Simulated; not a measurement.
# What r²SCAN and PBE0 cost for CH10SSi3

CH10SSi3 (SMILES C[SiH](S)[SiH2][SiH3]) has 15 atoms, and is taken here as neutral and with spin multiplicity 3, which need not be its ground state. A run at the PBE0/def2-SVPD level (199 basis functions) took 41 s, on 2 threads of an Intel Xeon Platinum 8259CL (Cascade Lake). Every run below took under a minute.

Neighbour distances include: Si–S 2.18 Å, Si–Si 2.36 Å, Si–C 1.89 Å, S–H 1.35 Å. Single point, computed with an electronic-structure code. Settings: def2-SVPD (199 functions); unrestricted. PBE0 took 41 s on 2 threads of an Intel Xeon Platinum 8259CL (Cascade Lake). Result: energy −1309.66292 hartree.

Another geometry was used too. Neighbour distances include: Si–S 2.18 Å, Si–Si 2.32 to 2.33 Å, Si–C 1.90 Å, S–H 1.32 Å. Single point, computed with an electronic-structure code. Settings: def2-SVP (136 functions); unrestricted; no search from other starts. r²SCAN-D4 took 13 s on 2 threads of an Intel Xeon Platinum 8259CL (Cascade Lake). Result: energy −1310.07164 hartree.

The PBE0/def2-SVPD run was launched with `dft run input.yaml --threads 2 --pin off --max-ram 5220MiB --events-out events.jsonl --progress --plain --runs-dir runs`.

Times are wall-clock times, each measured once on a host shared with other jobs, which makes it rough. The program was a development build of December 2026, and later builds may differ in speed. Unless noted, its times include a search for a lower state from other starts. The results hold for the settings shown, and need not be converged.
